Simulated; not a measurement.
# Timings for CH5LiOSi2: HF and r²SCAN

CH5LiOSi2 has 10 atoms, and is taken here as neutral and with spin multiplicity 1. A run at the r²SCAN-D4/def2-SVP level (98 basis functions) took 1.9 s, on 2 threads of an Arm Neoverse V2.

Neighbour distances include: Si–Si 2.32 Å, Si–O 1.56 Å, Si–C 1.80 Å, Li–Si 2.91 to 2.95 Å. Single points, computed with an electronic-structure code. Each run used 2 threads of an Arm Neoverse V2.
- r²SCAN-D4 (def2-SVP, 98 functions; no search from other starts): 1.9 s; energy −702.48336 hartree
- HF (STO-3G, 38 functions): 0.14 s; energy −692.68422 hartree

No ratio is drawn from the two times, since the runs differ in settings.

The r²SCAN-D4/def2-SVP run was launched with `dft run input.yaml --threads 2 --pin off --max-ram 4350MiB --events-out events.jsonl --progress --plain --runs-dir runs`.

Each time is the wall time of a single run on a host shared with other jobs, which makes it rough. The program was a development build of December 2026, and later builds may differ in speed. Unless noted, its times include a search for a lower state from other starts. Results belong to these settings; their convergence is not shown here.
